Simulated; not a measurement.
# How long does r²SCAN take for C3H5K?

C3H5K has 9 atoms, and is taken here as neutral and with spin multiplicity 1. A run at the r²SCAN-D4/def2-SVP level (91 basis functions) took 2.1 s, on 2 threads of an Arm Neoverse V2. Every run below took under ten seconds.

Neighbour distances: K–C 3.11 to 3.12 Å, C–C 1.46 to 1.52 Å, K–H 2.48 to 2.50 Å, C–H 1.08 to 1.12 Å. Single points, run with an electronic-structure code. Each run used 2 threads of an Arm Neoverse V2.

| Method | Basis | Energy (hartree) | Wall time | Notes |
| --- | --- | --- | --- | --- |
| r²SCAN-D4 | def2-SVP (91 functions) | −716.84989 | 2.1 s | no search from other starts |
| HF | STO-3G (33 functions) | −708.00082 | 0.12 s |  |

No ratio is drawn from the two times, since the runs differ in settings.

The r²SCAN-D4/def2-SVP run was launched with `dft run input.yaml --threads 2 --pin off --max-ram 4350MiB --events-out events.jsonl --progress --plain --runs-dir runs`.

Each time is the wall time of a single run on a host shared with other jobs, which makes it rough. The times of the program are those of a development build of December 2026. Unless noted, its times include a search for a lower state from other starts. The results hold for the settings shown, and need not be converged.
